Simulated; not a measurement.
# How long does CCSD(T) take for CH8NSi?

CH8NSi has 11 atoms, and is taken here as neutral and with spin multiplicity 2. A run at the CCSD(T)/def2-TZVPP level (216 basis functions) finished in 2.7 min, on 4 threads of an Arm Neoverse V1. Every run below took under five minutes.

Neighbour distances: C–N 1.45 Å, Si–H 1.49 Å, N–H 1.01 Å, C–H 1.09 to 1.10 Å. No bond of normal length joins CH5N and SiH3, which come within 2.55 Å. The geometry need not be a minimum. Single points, computed with an electronic-structure code. Settings: unrestricted. Each run used 4 threads of an Arm Neoverse V1.

| Method | Basis | Energy (hartree) | Correlation energy (hartree) | Wall time | Notes |
| --- | --- | --- | --- | --- | --- |
| BLYP-D4 | def2-TZVPP (216 functions) | −387.09055 | – | 2.6 s |  |
| PBE-D4 | def2-TZVPP (216 functions) | −386.85169 | – | 2.6 s |  |
| B97M-V | def2-TZVPP (216 functions) | −387.04633 | – | 9.0 s |  |
| r²SCAN-D4 | def2-TZVPP (216 functions) | −387.04666 | – | 4.4 s |  |
| HF | STO-3G (27 functions) | −381.29980 | – | 0.10 s |  |
| B3LYP-D4 | def2-TZVPP (216 functions) | −387.17600 | – | 2.7 s |  |
| PBE0-D4 | def2-TZVPP (216 functions) | −386.89515 | – | 2.9 s |  |
| ωB97M-V | def2-TZVPP (216 functions) | −387.03997 | – | 9.0 s |  |
| PBE-QIDH | def2-TZVPP (216 functions) | −386.79133 | – | 3.8 s | 7 frozen orbitals |
| MP2 | def2-QZVPP (424 functions) | −386.46551 | −0.55968 | 17 s | 7 frozen orbitals |
| RPA@PBE | def2-TZVPP (216 functions) | −386.79963 | −0.94711 | 5.5 s | 7 frozen orbitals |
| CCSD(T) | def2-TZVPP (216 functions) | −386.48517 | −0.59342 | 2.7 min | 7 frozen orbitals |

No ratio to PBE-D4/def2-TZVPP is drawn for the higher levels, because of different settings or searches for a lower state.

The CCSD(T)/def2-TZVPP run was launched with `dft run in.yaml --threads 4 --pin off --events-out ev --progress --plain --max-ram 9574MiB`.

Each time is the wall time of a single run on a host shared with other jobs, which makes it rough. The program was a development build of December 2026, and later builds may differ in speed. Unless noted, its times include a search for a lower state from other starts. Results belong to these settings; their convergence is not shown here.
